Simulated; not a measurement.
Sn36Se35: results and run times by method

The system is a supercell of composition Sn36Se35 with a charge of +2 per cell. A run at the HSE06 level (71 atoms, 1×1×1 shifted k mesh) finished in 69 s, on one NVIDIA H100 GPU and 4 threads of an AMD EPYC 7R13 (Zen 3), building on an earlier run.

Cell: 71 atoms, edges of 11.812, 12.624 and 13.676 Å, angles of 90°, 28.72 Å³ per atom. Single points with forces, run with an electronic-structure code. Settings: no spin polarisation. Each one ran with one NVIDIA H100 GPU and 4 threads of an AMD EPYC 7R13 (Zen 3).

Method  Basis                         k mesh         Gap (eV)  Largest force (eV/Å)  Wall time  Notes
PBE     PAW (an earlier set), 420 eV  2×2×2 shifted  1.11      0.066                 25 s       started from an earlier run; also populations and analysis of states
r²SCAN  PAW (an earlier set), 500 eV  1×1×1 shifted  1.37      0.267                 8.9 s
HSE06   PAW (an earlier set), 420 eV  1×1×1 shifted  1.65      0.251                 69 s       started from an earlier run; also populations and analysis of states

No ratio to PBE is drawn for r²SCAN or HSE06, since the runs differ in settings.

Times are wall-clock times, each measured once on a shared host, where other jobs can slow it. Other jobs may have used the GPU too. The times of the program are those of a development build of December 2026. Gaps lie between the cell's highest filled and lowest empty level on the k mesh. The results hold for the settings shown, and need not be converged.
